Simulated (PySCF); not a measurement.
# C12H8B2O4 at 2 levels of theory: results, times and hardware

C12H8B2O4 (SMILES c1ccc2c(c1)OB(B1Oc3ccccc3O1)O2) has 26 atoms, and is taken here as neutral and with spin multiplicity 1. An NMR calculation at the PBE0/pcSseg-2 level (760 basis functions) needed 66 s in PySCF, on 2 threads of an Arm Neoverse V2.

Neighbour distances include: C–O 1.36 Å, B–O 1.38 to 1.39 Å, C–C 1.38 to 1.40 Å, B–B 1.69 Å. NMR calculations, run with PySCF 2.14.0 (with in-house routines). Settings: pcSseg-2 (760 functions); density fitting. Each run used 2 threads of an Arm Neoverse V2.

| Method | Mean C shielding (ppm) | Mean H shielding (ppm) | HOMO–LUMO gap (eV) | Wall time |
| --- | --- | --- | --- | --- |
| KT3 | 55.1 | 24.10 | 1.01 | 35 s |
| PBE0 | 46.8 | 23.72 | 2.66 | 66 s |

No cost ratio is given, since the runs differ in settings.

Times are wall-clock times, each measured once on a host shared with other jobs, which makes it rough. The results hold for the settings shown, and need not be converged.
